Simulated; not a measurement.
# The cost of calculations on B2SiH3OF

B2SiH3OF has 8 atoms, and is taken here as neutral and with spin multiplicity 1. A run at the CCSD(T)/def2-TZVPP level (208 basis functions) finished in 69 s, on 2 threads of an AMD EPYC 7B13 (Zen 3). Every run below took under five minutes.

Neighbour distances include: Si–F 1.59 Å, Si–O 1.82 Å, B–Si 2.02 to 2.05 Å, B–O 1.29 Å. Single points, run with an electronic-structure code. Each one ran with 2 threads of an AMD EPYC 7B13 (Zen 3).

| Method | Basis | Energy (hartree) | Correlation energy (hartree) | HOMO–LUMO gap (eV) | Dipole (D) | Wall time | Notes |
| --- | --- | --- | --- | --- | --- | --- | --- |
| LDA | def2-TZVPP (208 functions) | −513.35265 | – | 3.83 | – | 1.4 s |  |
| BLYP-D4 | def2-TZVPP (208 functions) | −516.21504 | – | 3.84 | – | 2.3 s |  |
| B97M-V | def2-TZVPP (208 functions) | −516.14373 | – | 4.33 | – | 8.0 s |  |
| r²SCAN-D4 | def2-TZVPP (208 functions) | −516.11503 | – | 4.30 | 1.23 | 4.6 s | also forces |
| HSE06-D4 | def2-TZVPP (208 functions) | −515.86396 | – | 5.03 | – | 3.0 s |  |
| PBE0-D4 | def2-TZVPP (208 functions) | −515.88168 | – | 5.80 | – | 3.0 s |  |
| r²SCANh-D4 | def2-TZVPP (208 functions) | −516.10065 | – | 5.01 | – | 4.5 s |  |
| B2PLYP | def2-TZVPP (208 functions) | −515.97497 | – | – | – | 5.5 s | 9 frozen orbitals |
| MP2 | def2-QZVPP (388 functions) | −515.40955 | −0.86746 | – | – | 18 s | 9 frozen orbitals |
| RPA@PBE | def2-TZVPP (208 functions) | −515.75009 | −1.29059 | – | – | 4.7 s | 9 frozen orbitals |
| CCSD(T) | def2-TZVPP (208 functions) | −515.38308 | −0.86115 | – | – | 69 s | 9 frozen orbitals |

With matching settings and hardware, B2PLYP/def2-TZVPP took about 4.1 times as long as LDA/def2-TZVPP, RPA@PBE/def2-TZVPP about 3.5 times and CCSD(T)/def2-TZVPP about 51 times. No ratio to LDA/def2-TZVPP is drawn for r²SCAN-D4/def2-TZVPP or MP2/def2-QZVPP, since the runs differ in settings.

The CCSD(T)/def2-TZVPP run was launched with `dft run in.yaml --threads 2 --pin off --events-out ev --progress --plain --max-ram 4352MiB`.

Times are wall-clock times, each measured once on a shared host, where other jobs can slow it. The program was a development build of December 2026, and later builds may differ in speed. Unless noted, its times include a search for a lower state from other starts. Results belong to these settings; their convergence is not shown here.
